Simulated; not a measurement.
# CH5GaInN at 2 levels of theory: results, times and hardware

CH5GaInN has 9 atoms, and is taken here as neutral and with spin multiplicity 3, which need not be its ground state. A run at the PBE0/def2-TZVPD level (229 basis functions) needed 40 s, on 2 threads of an Intel Xeon 6975P-C (Granite Rapids). Every run below took under a minute.

Neighbour distances include: In–N 2.20 Å, Ga–N 1.85 Å, C–N 1.47 Å, Ga–H 1.58 to 1.59 Å. Single point, run with an electronic-structure code. Settings: def2-TZVPD (229 functions); unrestricted; core potential. PBE0 took 40 s on 2 threads of an Intel Xeon 6975P-C (Granite Rapids). Result: energy −2210.43132 hartree.

Another geometry was used too. Neighbour distances include: In–N 2.18 Å, Ga–N 1.83 Å, C–N 1.47 Å, Ga–H 1.58 Å. Single point, computed with an electronic-structure code. Settings: def2-SVP (111 functions); unrestricted; no search from other starts; core potential. r²SCAN-D4 took 5.4 s on 2 threads of an Intel Xeon 6975P-C (Granite Rapids). Result: energy −2210.44483 hartree.

The PBE0/def2-TZVPD run was launched with `dft run input.yaml --threads 2 --pin off --max-ram 4350MiB --events-out events.jsonl --progress --plain --runs-dir runs`.

Each time is the wall time of a single run on a shared host, where other jobs can slow it. The times of the program are those of a development build of December 2026. Unless noted, its times include a search for a lower state from other starts. The results hold for the settings shown, and need not be converged.
